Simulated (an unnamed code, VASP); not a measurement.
# What HSE06 cost for AcO2

The system is a crystal of composition AcO2. A run at the HSE06 level (3 atoms, 6×6×4 k mesh) took 23 min in VASP, with 4 MPI ranks on an Intel Xeon Platinum 8375C (Ice Lake).

Cell: 3 atoms, space group P-3m1, edges of 4.018, 4.018 and 5.262 Å, angles of 90°, 90° and 120°, 24.52 Å³ per atom. Single points with forces and stress, run with VASP 6.6.1. Settings: no spin polarisation.
- r²SCAN (plane waves to 800 eV with PAW (Ac, O); 10×10×8 mesh): 15 min with 1 MPI rank on an AMD EPYC 7R13 (Zen 3); no gap, pressure −0.8 GPa, largest force 0.054 eV/Å
- HSE06 (plane waves to 520 eV with PAW (Ac, O); 6×6×4 mesh; also fields on a grid): 23 min with 4 MPI ranks on an Intel Xeon Platinum 8375C (Ice Lake); no gap, pressure −2.3 GPa, largest force 0.179 eV/Å

No ratio is drawn from the two times, since the runs differ in hardware and settings. The times of r²SCAN and HSE06 include a first step with PBE, which took 2.6 min and 13 s. A busy host probably lengthened the run of r²SCAN.

Starting cell: 3 atoms, space group P-3m1, edges of 3.968, 3.968 and 5.963 Å, angles of 90°, 90° and 120°, 27.09 Å³ per atom. Relaxation at fixed volume, computed with the unnamed code. Settings: plane waves to 600 eV with PAW; a 10×10×6 k mesh; no spin polarisation. PBEsol result: no gap.

Each step of the HSE06 run was launched with `mpirun -np 4 vasp_std > vasp.out`.

Each time is the wall time of a single run on a host shared with other jobs, which makes it rough. Results belong to these settings; their convergence is not shown here.
